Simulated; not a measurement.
How long does HSE06 take for Ba32NO31?

The system is a supercell of composition Ba32NO31. A run at the HSE06 level (64 atoms, 1×1×1 shifted k mesh) finished in 92 s, on one NVIDIA GB300 GPU and 8 threads of an Arm Neoverse V2. Every run below took under five minutes.

Cell: 64 atoms, edges of 10.981 Å, angles of 90°, 20.69 Å³ per atom. Single point with forces, populations and analysis of states, computed with an electronic-structure code. Settings: plane waves to 420 eV with PAW; a 1×1×1 shifted k mesh; spin-polarised; symmetry off. HSE06 took 92 s on one NVIDIA GB300 GPU and 8 threads of an Arm Neoverse V2. Result: gap 2.31 eV, largest force 0.162 eV/Å, net moment 1.00 μB.

Starting cell: 64 atoms, edges of 10.981 Å, angles of 90°, 20.69 Å³ per atom. Its atoms' positions may differ from those above. Relaxation of the atoms, run with an electronic-structure code. Further output: populations. Settings: plane waves to 420 eV with PAW; a 1×1×1 shifted k mesh; spin-polarised; symmetry off. PBEsol took 27 s on one NVIDIA GB300 GPU and 8 threads of an Arm Neoverse V2. Result: gap 0.39 eV, net moment 1.00 μB.

The HSE06 run was launched with:
    dft run in.yaml --threads 8 --pin off --max-ram 118750MiB --runs-dir r --events-out ev --progress --plain --backend cuda --devices 0,

Times are wall-clock times, each measured once on a shared host, where other jobs can slow it. Other jobs may have used the GPU too. The times of the program are those of a development build of December 2026. With spin, its times can include a search for a lower state. Gaps lie between the cell's highest filled and lowest empty level on the k mesh. The results hold for the settings shown, and need not be converged.
